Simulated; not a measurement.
# Timings for VF6: PBE, RPA@PBE and more

VF6 has 7 atoms, and is taken here with a charge of −2 and with spin multiplicity 2. A run at the RPA@PBE/def2-TZVPD level (288 basis functions) finished in 43 s, on 4 threads of an Arm Neoverse N1, building on an earlier run. Every run below took under five minutes.

Neighbour distances: V–F 1.86 to 1.89 Å. Single points, run with an electronic-structure code. Settings: unrestricted; no search from other starts. Hardware for each run: 4 threads of an Arm Neoverse N1.

| Method | Basis | Energy (hartree) | Correlation energy (hartree) | Wall time | Notes |
| --- | --- | --- | --- | --- | --- |
| PBE-D4 | def2-TZVPD (288 functions) | −1542.87624 | – | 31 s | started from an earlier run |
| r²SCAN-D4 | def2-TZVPD (288 functions) | −1543.38589 | – | 68 s | started from an earlier run |
| HF | STO-3G (48 functions) | −1521.17898 | – | 0.70 s |  |
| HSE06-D4 | def2-TZVPD (288 functions) | −1542.81005 | – | 66 s | started from an earlier run |
| LC-ωPBE | def2-TZVPD (288 functions) | −1543.12017 | – | 41 s | started from an earlier run |
| r²SCANh-D4 | def2-TZVPD (288 functions) | −1543.32466 | – | 99 s | started from an earlier run |
| MP2 | def2-TZVPD (288 functions) | −1541.96644 | −1.98409 | 54 s | 11 frozen orbitals; started from an earlier run |
| RPA@PBE | def2-TZVPD (288 functions) | −1542.79119 | −3.01093 | 43 s | 11 frozen orbitals; started from an earlier run |

No ratio to PBE-D4/def2-TZVPD is drawn for the higher levels, because of a start from an earlier run. The highest filled level lies above zero in at least one run, where the extra charge is then held only by the finite basis.

The RPA@PBE/def2-TZVPD run was launched with `dft run in.yaml --threads 4 --pin off --events-out ev --progress --plain --max-ram 8704MiB`.

Times are wall-clock times, each measured once on a host shared with other jobs, which makes it rough. The program was a development build of December 2026, and later builds may differ in speed. The results hold for the settings shown, and need not be converged.
